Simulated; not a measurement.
# ReH9 at 3 levels of theory: results, times and hardware

ReH9 has 10 atoms, and is taken here with a charge of −1 and with spin multiplicity 2. A run at the PBE0-D4/def2-TZVPD level (124 basis functions) took 7.0 s, on 4 threads of an Arm Neoverse V1. Every run below took under ten seconds.

Neighbour distances: Re–H 1.69 to 1.73 Å. Single points, run with an electronic-structure code. Settings: def2-TZVPD (124 functions); unrestricted; core potential. Hardware for each run: 4 threads of an Arm Neoverse V1.

| Method | Energy (hartree) | Wall time | Notes |
| --- | --- | --- | --- |
| PBE-D4 | −83.64935 | 3.1 s | no search from other starts; started from an earlier run |
| r²SCAN-D4 | −83.64804 | 9.5 s | no search from other starts; started from an earlier run |
| PBE0-D4 | −83.58557 | 7.0 s |  |

No ratio to PBE-D4 is drawn for r²SCAN-D4 or PBE0-D4, because of different settings or a start from an earlier run.

The PBE0-D4 run was launched with `dft run in.yaml --threads 4 --pin off --events-out ev --progress --plain --max-ram 3916MiB`.

Each time is the wall time of a single run on a shared host, where other jobs can slow it. The times of the program are those of a development build of December 2026. Unless noted, its times include a search for a lower state from other starts. The results hold for the settings shown, and need not be converged.
